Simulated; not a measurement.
How long does CCSD(T) take for CH4O2SSi?

CH4O2SSi (SMILES O=C[SiH](O)S) has 9 atoms, and is taken here as neutral and with spin multiplicity 1. A run at the CCSD(T)/def2-TZVPP level (233 basis functions) needed 59 s, on 4 threads of an Intel Xeon Platinum 8488C (Sapphire Rapids). Every run below took under a minute.

Neighbour distances include: Si–S 2.13 Å, Si–O 1.63 Å, Si–C 1.92 Å, C–O 1.21 Å. Single points, computed with an electronic-structure code. Each run used 4 threads of an Intel Xeon Platinum 8488C (Sapphire Rapids).

Method     Basis                       Energy (hartree)  Correlation energy (hartree)  HOMO–LUMO gap (eV)  Dipole (D)  Wall time  Notes
PBE-D4     def2-TZVPP (233 functions)  −878.29013        –                             2.79                1.02        1.6 s      also forces
r²SCAN-D4  def2-TZVPP (233 functions)  −878.66367        –                             3.24                1.04        2.6 s      also forces
PBE0-D4    def2-TZVPP (233 functions)  −878.34768        –                             5.33                –           2.0 s
ωB97M-V    def2-TZVPP (233 functions)  −878.71108        –                             9.87                1.13        6.5 s      also forces
ωB97X-V    def2-TZVPP (233 functions)  −878.64085        –                             10.08               –           4.4 s
B2PLYP     def2-TZVPP (233 functions)  −878.43529        –                             –                   –           3.6 s      13 frozen orbitals
MP2        def2-QZVPP (431 functions)  −877.58029        −0.99287                      –                   –           19 s       13 frozen orbitals
CCSD(T)    def2-TZVPP (233 functions)  −877.55282        −0.99471                      –                   –           59 s       13 frozen orbitals

At the same numerical settings on the same kind of machine, r²SCAN-D4/def2-TZVPP took about 1.6 times as long as PBE-D4/def2-TZVPP, and ωB97M-V/def2-TZVPP about 4.0 times. No ratio to PBE-D4/def2-TZVPP is drawn for the other higher levels, since the runs differ in settings.

The CCSD(T)/def2-TZVPP run was launched with:
    dft run in.yaml --threads 4 --pin off --events-out ev --progress --plain --max-ram 10444MiB

Times are wall-clock times, each measured once on a shared host, where other jobs can slow it. The program was a development build of December 2026, and later builds may differ in speed. Unless noted, its times include a search for a lower state from other starts. The results hold for the settings shown, and need not be converged.
